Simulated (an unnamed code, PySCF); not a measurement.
# The cost of calculations on C4H10Ge

C4H10Ge (SMILES C=[C]([GeH3])CC) has 15 atoms, and is taken here as neutral and with spin multiplicity 1.

Neighbour distances: Ge–C 1.96 Å, C–C 1.32 to 1.53 Å, Ge–H 1.49 to 1.50 Å, C–H 1.08 to 1.10 Å. Single points, run with the unnamed code. Hardware for each run: 4 threads of an Arm Neoverse V1.
- r²SCAN-D4 (def2-SVP, 138 functions; no search from other starts): 1.7 s; energy −2234.92632 hartree
- HF (STO-3G, 48 functions): 0.23 s; energy −2207.18417 hartree

No ratio is drawn from the two times, since the runs differ in settings.

Another geometry was used too. Neighbour distances: Ge–C 1.95 Å, C–C 1.34 to 1.53 Å, Ge–H 1.54 Å, C–H 1.09 to 1.11 Å. TDDFT calculation with polarisability, run with PySCF 2.14.0 (with in-house routines). Settings: def2-SVPD (198 functions); density fitting; continuum solvent, dichloromethane; B3LYP (6 singlets). Result: lowest singlet excitation 6.48 eV, HOMO–LUMO gap 6.91 eV.

The r²SCAN-D4/def2-SVP run was launched with `dft run input.yaml --threads 4 --pin off --max-ram 7830MiB --events-out events.jsonl --progress --plain --runs-dir runs`.

Times are wall-clock times, each measured once on a shared host, where other jobs can slow it. The unnamed code was a development build of December 2026, and later builds may differ in speed. Unless noted, its times include a search for a lower state from other starts. The results hold for the settings shown, and need not be converged.
